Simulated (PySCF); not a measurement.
Si4H6O2F4 at 2 levels of theory: results, times and hardware

Si4H6O2F4 (SMILES F[SiH](F)O[Si](F)(F)O[SiH2][SiH3]) has 16 atoms, and is taken here as neutral and with spin multiplicity 1. A run at the PBE0/def2-SVP level (186 basis functions) took 12 s in PySCF, on 1 thread of an Arm Neoverse V2. Every run below took under a minute.

Neighbour distances: Si–Si 2.31 Å, Si–F 1.58 to 1.59 Å, Si–O 1.57 to 1.66 Å, Si–H 1.43 to 1.47 Å. Single points, run with PySCF 2.14.0 (with in-house routines). Settings: density fitting. Each one ran with 1 thread of an Arm Neoverse V2.

Method  Basis                     Energy (hartree)  HOMO–LUMO gap (eV)  Dipole (D)  Wall time
PBE     cc-pVDZ (186 functions)   −1710.62868       5.63                1.68        30 s
PBE0    def2-SVP (186 functions)  −1709.99201       7.79                1.84        12 s

No ratio is drawn from the two times, since the runs differ in settings.

Times are wall-clock times, each measured once on a host shared with other jobs, which makes it rough. The results hold for the settings shown, and need not be converged.
